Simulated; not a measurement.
# C4H7ClOSi2 at 3 levels of theory: results, times and hardware

C4H7ClOSi2 (SMILES C#C[SiH]1O[SiH2]CC1Cl) has 15 atoms, and is taken here as neutral and with spin multiplicity 1. A run at the CCSD(T)/def2-SVP level (159 basis functions) needed 46 s, on 4 threads of an Arm Neoverse V1.

Neighbour distances include: C–Cl 1.83 Å, Si–O 1.67 to 1.69 Å, Si–C 1.83 to 1.91 Å, C–C 1.22 to 1.54 Å. Single points, run with an electronic-structure code. Hardware for each run: 4 threads of an Arm Neoverse V1.
- MP2 (def2-TZVPP, 379 functions; 20 frozen orbitals): 17 s; energy −1269.24663 hartree, correlation energy −1.29371 hartree
- CCSD(T) (def2-SVP, 159 functions; 20 frozen orbitals): 46 s; energy −1268.44319 hartree, correlation energy −1.13178 hartree

No cost ratio is given, since the runs differ in settings.

Another geometry was used too. Neighbour distances include: C–Cl 1.80 Å, Si–O 1.64 Å, Si–C 1.85 to 1.92 Å, C–C 1.20 to 1.52 Å. Single point, computed with an electronic-structure code. Settings: def2-SVP (159 functions); no search from other starts. r²SCAN-D4 took 3.0 s on 4 threads of an Arm Neoverse V1. Result: energy −1270.35863 hartree.

The CCSD(T)/def2-SVP run was launched with `dft run input.yaml --threads 4 --pin off --max-ram 7830MiB --events-out events.jsonl --progress --plain --runs-dir runs`.

Each time is the wall time of a single run on a host shared with other jobs, which makes it rough. The times of the program are those of a development build of December 2026. Unless noted, its times include a search for a lower state from other starts. Results belong to these settings; their convergence is not shown here.
